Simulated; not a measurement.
# C4H6Cl2N2Ni at 8 levels of theory: results, times and hardware

C4H6Cl2N2Ni has 15 atoms, and is taken here as neutral and with spin multiplicity 3, which need not be its ground state. A run at the MP2/def2-TZVP level (341 basis functions) finished in 63 s, on 4 threads of an Intel Xeon 6975P-C (Granite Rapids), building on an earlier run. Every run below took under five minutes.

Neighbour distances include: Ni–Cl 2.23 Å, Ni–N 2.06 Å, C–N 1.15 Å, C–C 1.45 Å. Single points, run with an electronic-structure code. Settings: def2-TZVP (341 functions); unrestricted; no search from other starts; started from an earlier run. Each one ran with 4 threads of an Intel Xeon 6975P-C (Granite Rapids).

| Method | Energy (hartree) | Correlation energy (hartree) | Wall time | Notes |
| --- | --- | --- | --- | --- |
| LDA | −2686.53308 | – | 5.5 s |  |
| PBE-D4 | −2693.56875 | – | 7.5 s |  |
| r²SCAN-D4 | −2694.28617 | – | 34 s |  |
| B3LYP-D4 | −2694.60427 | – | 34 s |  |
| BHLYP-D4 | −2694.31339 | – | 58 s |  |
| PBE0-D4 | −2693.64825 | – | 40 s |  |
| PBE-QIDH | −2693.23466 | – | 2.7 min | 21 frozen orbitals |
| MP2 | −2691.92032 | −1.92623 | 63 s | 21 frozen orbitals |

No ratio to PBE-D4 is drawn for the higher levels, because of a start from an earlier run.

The MP2 run was launched with `dft run in.yaml --threads 4 --pin off --events-out ev --progress --plain --max-ram 8704MiB`.

Each time is the wall time of a single run on a shared host, where other jobs can slow it. The program was a development build of December 2026, and later builds may differ in speed. The results hold for the settings shown, and need not be converged.
